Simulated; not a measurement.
# What PBE and r²SCAN cost for BaPdSn3

The system is a crystal of composition BaPdSn3. A relaxation of cell and atoms at the r²SCAN level (5 atoms, 4×4×4 k mesh) took 17 s, on 1 thread of an AMD EPYC 9R45 (Zen 5).

Starting cell: 5 atoms, space group Pm-3m, edges of 5.115 Å, angles of 90°, 26.77 Å³ per atom. Relaxations of cell and atoms, run with an electronic-structure code. Settings: a 4×4×4 k mesh; no spin polarisation.

| Method | Basis | Relaxed volume (Å³/atom) | Gap (eV) | Wall time | Hardware |
| --- | --- | --- | --- | --- | --- |
| PBE | PAW, 420 eV | 30.88 | none | 15 s | 1 thread, Arm Neoverse V2 |
| r²SCAN | PAW, 500 eV | 30.38 | none | 17 s | 1 thread, AMD EPYC 9R45 (Zen 5) |

No ratio is drawn from the two times, since the runs differ in hardware and settings.

The r²SCAN run was launched with `dft run input.yaml --threads 1 --pin off --max-ram 3072MiB --backend cpu --events-out ev --progress --plain --runs-dir out`.

Times are wall-clock times, each measured once on a host shared with other jobs, which makes it rough. The times of the program are those of a development build of December 2026. The results hold for the settings shown, and need not be converged.
